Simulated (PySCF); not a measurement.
# What B97-D and PBE0 cost for C8H7FO2

C8H7FO2 (SMILES C=C1C(F)=CC=C1C(=O)OC) has 18 atoms, and is taken here as neutral and with spin multiplicity 1. An NMR calculation at the PBE0/pcSseg-1 level (222 basis functions) finished in 39 s in PySCF, on 1 thread of an Arm Neoverse V1. Every run below took under a minute.

Neighbour distances: C–F 1.34 Å, C–O 1.21 to 1.42 Å, C–C 1.33 to 1.47 Å, C–H 1.07 to 1.09 Å. NMR calculation, run with PySCF 2.14.0 (with in-house routines). Settings: pcSseg-1 (222 functions); density fitting. PBE0 took 39 s on 1 thread of an Arm Neoverse V1. Result: mean C shielding 53.5 ppm, mean H shielding 26.00 ppm, HOMO–LUMO gap 4.07 eV.

Another geometry was used too. Neighbour distances: C–F 1.32 Å, C–O 1.21 to 1.43 Å, C–C 1.34 to 1.47 Å, C–H 1.08 to 1.09 Å. NMR calculation, run with PySCF 2.14.0 (with in-house routines). Settings: pcSseg-1 (222 functions); density fitting; continuum solvent, cyclohexane. B97-D took 23 s on 1 thread of an Arm Neoverse V1. Result: mean C shielding 53.1 ppm, mean H shielding 26.11 ppm, HOMO–LUMO gap 2.25 eV.

Times are wall-clock times, each measured once on a host shared with other jobs, which makes it rough. Results belong to these settings; their convergence is not shown here.
